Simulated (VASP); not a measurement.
# The cost of calculations on PaZn3

The system is a crystal of composition PaZn3. A run at the r²SCAN level (4 atoms, 8×8×8 k mesh) finished in 19 min in VASP, with 1 MPI rank on an Intel Xeon.

Cell: 4 atoms, space group Pm-3m, edges of 4.291 Å, angles of 90°, 19.75 Å³ per atom. Single points with populations, run with VASP 6.6.1. Settings: an 8×8×8 k mesh; spin-polarised.
- LDA (plane waves to 500 eV with PAW (Pa, Zn)): 2.5 min with 1 MPI rank on an AMD EPYC (Zen 5); no gap, pressure −6.5 GPa, net moment 0.55 μB
- PBEsol (plane waves to 500 eV with PAW (Pa, Zn)): 2.4 min with 1 MPI rank on an AMD EPYC (Zen 5); no gap, pressure −4.3 GPa, net moment 0.66 μB
- r²SCAN (plane waves to 800 eV with PAW (Pa, Zn)): 19 min with 1 MPI rank on an Intel Xeon; no gap, pressure −2.0 GPa, net moment 0.93 μB

No ratio to LDA is drawn for r²SCAN, since the runs differ in hardware and settings. The time of r²SCAN includes a first step with PBE, which took 4.7 min.

Each step of the r²SCAN run was launched with `mpirun -np 1 vasp_std > vasp.out`.

Times are wall-clock times, each measured once on a shared host, where other jobs can slow it. Results belong to these settings; their convergence is not shown here.
